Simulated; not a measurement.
# The cost of calculations on C2H2FNSe

C2H2FNSe (SMILES FC1([SeH])C=N1) has 7 atoms, and is taken here as neutral and with spin multiplicity 1. A run at the CCSD(T)/def2-TZVPP level (200 basis functions) finished in 94 s, on 4 threads of an Arm Neoverse V1. Every run below took under five minutes.

Neighbour distances include: C–Se 1.93 Å, C–F 1.36 Å, C–N 1.26 to 1.47 Å, C–C 1.42 Å. Single points, run with an electronic-structure code. Hardware for each run: 4 threads of an Arm Neoverse V1.

| Method | Basis | Energy (hartree) | Correlation energy (hartree) | HOMO–LUMO gap (eV) | Dipole (D) | Wall time | Notes |
| --- | --- | --- | --- | --- | --- | --- | --- |
| PBE-D4 | def2-TZVPP (200 functions) | −2632.96715 | – | 3.32 | 2.63 | 1.9 s | also forces |
| r²SCAN-D4 | def2-TZVPP (200 functions) | −2633.44375 | – | 3.79 | 2.75 | 3.6 s | also forces |
| PBE0-D4 | def2-TZVPP (200 functions) | −2633.04103 | – | 5.66 | – | 2.3 s |  |
| ωB97M-V | def2-TZVPP (200 functions) | −2633.36890 | – | 10.18 | 2.80 | 8.5 s | also forces |
| ωB97X-V | def2-TZVPP (200 functions) | −2633.27521 | – | 10.40 | – | 6.0 s |  |
| B2PLYP | def2-TZVPP (200 functions) | −2633.02836 | – | – | – | 4.1 s | 13 frozen orbitals |
| MP2 | def2-QZVPP (377 functions) | −2632.07337 | −1.38738 | – | – | 16 s | 13 frozen orbitals |
| CCSD(T) | def2-TZVPP (200 functions) | −2631.71116 | −1.08256 | – | – | 94 s | 13 frozen orbitals |

At the same numerical settings on the same kind of machine, r²SCAN-D4/def2-TZVPP took about 1.9 times as long as PBE-D4/def2-TZVPP, and ωB97M-V/def2-TZVPP about 4.6 times. No ratio to PBE-D4/def2-TZVPP is drawn for the other higher levels, since the runs differ in settings.

The CCSD(T)/def2-TZVPP run was launched with `dft run in.yaml --threads 4 --pin off --events-out ev --progress --plain --max-ram 10444MiB`.

Each time is the wall time of a single run on a host shared with other jobs, which makes it rough. The program was a development build of December 2026, and later builds may differ in speed. Unless noted, its times include a search for a lower state from other starts. Results belong to these settings; their convergence is not shown here.
